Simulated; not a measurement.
Cs8Ca8ZnF24 at 2 levels of theory: results, times and hardware

The system is a supercell of composition Cs8Ca8ZnF24 with a charge of +2 per cell. A run at the HSE06 level (41 atoms, 1×1×1 shifted k mesh) took 72 s, on 8 threads of an Intel Xeon Platinum 8488C (Sapphire Rapids). Every run below took under five minutes.

Cell: 41 atoms, edges of 8.989 Å, angles of 90°, 17.71 Å³ per atom. Single point with forces, populations and analysis of states, computed with an electronic-structure code. Settings: plane waves to 420 eV with PAW; a 1×1×1 shifted k mesh; no spin polarisation; symmetry off. HSE06 took 72 s on 8 threads of an Intel Xeon Platinum 8488C (Sapphire Rapids). Result: gap 8.13 eV, largest force 0.045 eV/Å.

Starting cell: 41 atoms, edges of 8.989 Å, angles of 90°, 17.71 Å³ per atom. Its atoms' positions may differ from those above. Relaxation of the atoms, computed with an electronic-structure code. Further output: populations and fields on a grid. Settings: plane waves to 420 eV with PAW; a 1×1×1 shifted k mesh; no spin polarisation; symmetry off. PBEsol took 25 s on 8 threads of an Intel Xeon Platinum 8488C (Sapphire Rapids). Result: gap 5.88 eV.

The HSE06 run was launched with:
    dft run in.yaml --threads 8 --pin off --max-ram 13300MiB --runs-dir r --events-out ev --progress --plain

Times are wall-clock times, each measured once on a shared host, where other jobs can slow it. The program was a development build of December 2026, and later builds may differ in speed. Gaps lie between the cell's highest filled and lowest empty level on the k mesh. The 1×1×1 mesh is coarse, and a denser one would cost more. Results belong to these settings; their convergence is not shown here.
